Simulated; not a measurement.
# The cost of calculations on C3H5GaO

C3H5GaO has 10 atoms, and is taken here with a charge of −1 and with spin multiplicity 2. A run at the ωB97X/6-31G* level (98 basis functions) finished in 0.85 s, on 4 threads of an AMD EPYC 9R45 (Zen 5). Every run below took under a minute.

Neighbour distances include: Ga–C 1.99 Å, C–O 1.31 Å, C–C 1.20 to 1.44 Å, Ga–H 1.57 Å. Single points with forces, computed with an electronic-structure code. Hardware for each run: 4 threads of an AMD EPYC 9R45 (Zen 5).
- r²SCAN50-D3(BJ) (STO-3G, 43 functions; unrestricted): 10 s; energy −2092.11487 hartree
- ωB97X (6-31G*, 98 functions; restricted open-shell; no search from other starts): 0.85 s; energy −2116.98714 hartree

No ratio is drawn from the two times, since the runs differ in settings.

The ωB97X/6-31G* run was launched with `dft run in.yaml --threads 4 --pin off --events-out ev --progress --plain --max-ram 10444MiB`.

Each time is the wall time of a single run on a host shared with other jobs, which makes it rough. The times of the program are those of a development build of December 2026. Unless noted, its times include a search for a lower state from other starts. The results hold for the settings shown, and need not be converged.
